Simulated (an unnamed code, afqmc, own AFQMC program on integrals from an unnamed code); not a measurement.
# Timings for YSi: PBE, CCSDT(Q) and more

YSi has 2 atoms, and is taken here as neutral and with spin multiplicity 4, which need not be its ground state. A run at the CCSDT(Q)/def2-TZVPP level (98 basis functions) finished in 20 s in the unnamed code, on one NVIDIA H100 GPU and 2 threads of an AMD EPYC 7R13 (Zen 3).

Neighbour distances: Y–Si 2.65 Å. Single points, computed with the unnamed code. Settings: unrestricted; core potential.

| Method | Basis | Energy (hartree) | Correlation energy (hartree) | Dipole (D) | Wall time | Hardware | Notes |
| --- | --- | --- | --- | --- | --- | --- | --- |
| PBE | def2-TZVPP (98 functions) | −327.54606 | – | – | 6.0 s | 1 × NVIDIA H100 + 2 threads, AMD EPYC 7R13 (Zen 3) |  |
| revPBE | def2-TZVPP (98 functions) | −327.66394 | – | – | 5.5 s | 1 × NVIDIA H100 + 2 threads, AMD EPYC 7R13 (Zen 3) |  |
| r²SCAN | def2-TZVPP (98 functions) | −327.66567 | – | 3.49 | 15 s | 1 × NVIDIA H100 + 2 threads, AMD EPYC 7R13 (Zen 3) | also forces |
| HF | def2-TZVPP (98 functions) | −326.73428 | – | – | 12 s | 1 thread, AMD EPYC 7R13 (Zen 3) |  |
| B3LYP | def2-TZVPP (98 functions) | −327.71593 | – | – | 2.3 s | 1 × NVIDIA H100 + 2 threads, AMD EPYC 7R13 (Zen 3) |  |
| PBE0 | def2-TZVPP (98 functions) | −327.55140 | – | 3.33 | 2.1 s | 1 × NVIDIA H100 + 2 threads, AMD EPYC 7R13 (Zen 3) | also forces |
| ωB97M-V | def2-TZVPP (98 functions) | −327.58274 | – | 2.93 | 6.0 s | 1 × NVIDIA H100 + 2 threads, AMD EPYC 7R13 (Zen 3) | also forces |
| B2PLYP | def2-TZVPP (98 functions) | −327.41840 | – | – | 6.5 s | 1 × NVIDIA H100 + 2 threads, AMD EPYC 7R13 (Zen 3) | 9 frozen orbitals |
| RPA@PBE | def2-TZVPP (98 functions) | −326.97016 | −0.27829 | – | 8.5 s | 1 × NVIDIA H100 + 2 threads, AMD EPYC 7R13 (Zen 3) | 9 frozen orbitals |
| CCSD(T) | def2-TZVPP (98 functions) | −326.87637 | −0.14209 | – | 10 s | 1 × NVIDIA H100 + 2 threads, AMD EPYC 7R13 (Zen 3) | 9 frozen orbitals |
| CCSD(T) | def2-QZVPP (151 functions) | −326.89060 | −0.14742 | – | 21 s | 1 × NVIDIA H100 + 2 threads, AMD EPYC 7R13 (Zen 3) | 9 frozen orbitals |
| CCSDT(Q) | def2-TZVPP (98 functions) | −326.87973 | −0.14544 | – | 20 s | 1 × NVIDIA H100 + 2 threads, AMD EPYC 7R13 (Zen 3) | 9 frozen orbitals |

No ratio to PBE/def2-TZVPP is drawn for the higher levels, because of different settings or searches for a lower state. ⟨S²⟩ of the unrestricted determinant reaches 4.24, against 3.75 for a pure spin state. CCSDT(Q)/def2-TZVPP lies 3.36 millihartree below CCSD(T)/def2-TZVPP. The T1 diagnostic reaches 0.100, so coupled cluster is less dependable here than usual.

The geometry is the same as above. Single point, run with afqmc (an in-house AFQMC program). Settings: def2-TZVP (77 functions); unrestricted; 7 correlated electrons; integrals made beforehand; AFQMC/HF (phaseless, with the HF trial state; statistical error 0.78 millihartree). Result: energy −326.87059 hartree.

The CCSDT(Q)/def2-TZVPP run was launched with `dft run in.yaml --threads 2 --pin off --events-out ev --progress --plain --max-ram 16896MiB --backend cuda --devices 0, --max-vram 18GiB`.

Times are wall-clock times, each measured once on a shared host, where other jobs can slow it. Other jobs may have used the GPU too. The times of the unnamed code are those of a development build of December 2026. Unless noted, its times include a search for a lower state from other starts. Results belong to these settings; their convergence is not shown here.
